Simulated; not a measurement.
# What PBEsol and HSE06 cost for TaWSe2S2

The system is an interface cell of composition TaWSe2S2. A run at the HSE06 level (6 atoms, 6×6×1 k mesh) needed 85 s, on 2 threads of an Intel Xeon Platinum 8259CL (Cascade Lake). Every run below took under five minutes.

Cell: 6 atoms, edges of 3.268, 3.268 and 24.680 Å, angles of 90°, 90° and 120°. Single points with fields on a grid, run with an electronic-structure code. Settings: plane waves to 420 eV with PAW; no spin polarisation. Each run used 2 threads of an Intel Xeon Platinum 8259CL (Cascade Lake).
- PBEsol (12×12×1 mesh; also forces): 14 s; no gap, largest force 0.054 eV/Å
- HSE06 (6×6×1 mesh): 85 s; no gap

No ratio is drawn from the two times, since the runs differ in settings.

The HSE06 run was launched with `dft run input.yaml --threads 2 --pin off --max-ram 5120MiB --backend cpu --events-out ev --progress --plain --runs-dir out`.

Times are wall-clock times, each measured once on a host shared with other jobs, which makes it rough. The program was a development build of December 2026, and later builds may differ in speed. The results hold for the settings shown, and need not be converged.
